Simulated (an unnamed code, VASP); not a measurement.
# What HSE06 cost for Al3Ge30As3

The system is an interface cell of composition Al3Ge30As3. A run at the HSE06 level (36 atoms, 4×3×1 k mesh) took 40 s in the unnamed code, on one NVIDIA GB200 GPU and 8 threads of an Arm Neoverse V2.

Cell: 36 atoms, edges of 4.012, 5.674 and 36.159 Å, angles of 90°. Single point with forces, populations and analysis of states, computed with the unnamed code. Settings: plane waves to 420 eV with PAW; a 4×3×1 k mesh; no spin polarisation. HSE06 took 40 s on one NVIDIA GB200 GPU and 8 threads of an Arm Neoverse V2. Result: gap 0.90 eV, largest force 0.047 eV/Å.

The cell is the same as above. Single point with forces and stress, computed with VASP 6.6.1. Settings: plane waves to 410 eV with PAW (Al, As, Ge_d); a 6×4×1 k mesh; no spin polarisation. PBEsol result: gap 0.09 eV, largest force 0.020 eV/Å.

The HSE06 run was launched with `dft run in.yaml --threads 8 --pin off --max-ram 118750MiB --runs-dir r --events-out ev --progress --plain --backend cuda --devices 0, --max-vram 170GiB`.

Each time is the wall time of a single run on a host shared with other jobs, which makes it rough. Other jobs may have used the GPU too. The unnamed code was a development build of December 2026, and later builds may differ in speed. Gaps lie between the cell's highest filled and lowest empty level on the k mesh. The results hold for the settings shown, and need not be converged.
